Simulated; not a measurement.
# The cost of calculations on CH3NOSi

CH3NOSi has 7 atoms, and is taken here with a charge of +1 and with spin multiplicity 2. A run at the CCSD(T)/def2-TZVPP level (177 basis functions) took 3.0 min, on 2 threads of an Arm Neoverse V2. Every run below took under five minutes.

Neighbour distances include: Si–O 1.72 Å, Si–N 1.76 Å, Si–C 2.04 Å, C–O 1.37 Å. Single points, computed with an electronic-structure code. Settings: unrestricted. Each one ran with 2 threads of an Arm Neoverse V2.

| Method | Basis | Energy (hartree) | Correlation energy (hartree) | Wall time | Notes |
| --- | --- | --- | --- | --- | --- |
| PBE-D4 | def2-TZVPP (177 functions) | −458.74803 | – | 9.0 s |  |
| r²SCAN-D4 | def2-TZVPP (177 functions) | −458.97120 | – | 26 s |  |
| B3LYP-D4 | def2-TZVPP (177 functions) | −459.10566 | – | 12 s |  |
| PBE0-D4 | def2-TZVPP (177 functions) | −458.77156 | – | 12 s |  |
| ωB97M-V | def2-TZVPP (177 functions) | −459.00482 | – | 40 s |  |
| B2PLYP | def2-TZVPP (177 functions) | −458.83747 | – | 25 s | 8 frozen orbitals |
| MP2 | def2-QZVPP (331 functions) | −458.31832 | −0.69329 | 78 s | 8 frozen orbitals |
| CCSD(T) | def2-TZVPP (177 functions) | −458.31448 | −0.70664 | 3.0 min | 8 frozen orbitals |

No ratio to PBE-D4/def2-TZVPP is drawn for the higher levels, because of different settings or searches for a lower state.

The CCSD(T)/def2-TZVPP run was launched with `dft run in.yaml --threads 2 --pin off --events-out ev --progress --plain --max-ram 4352MiB`.

Times are wall-clock times, each measured once on a host shared with other jobs, which makes it rough. The times of the program are those of a development build of December 2026. Unless noted, its times include a search for a lower state from other starts. Results belong to these settings; their convergence is not shown here.
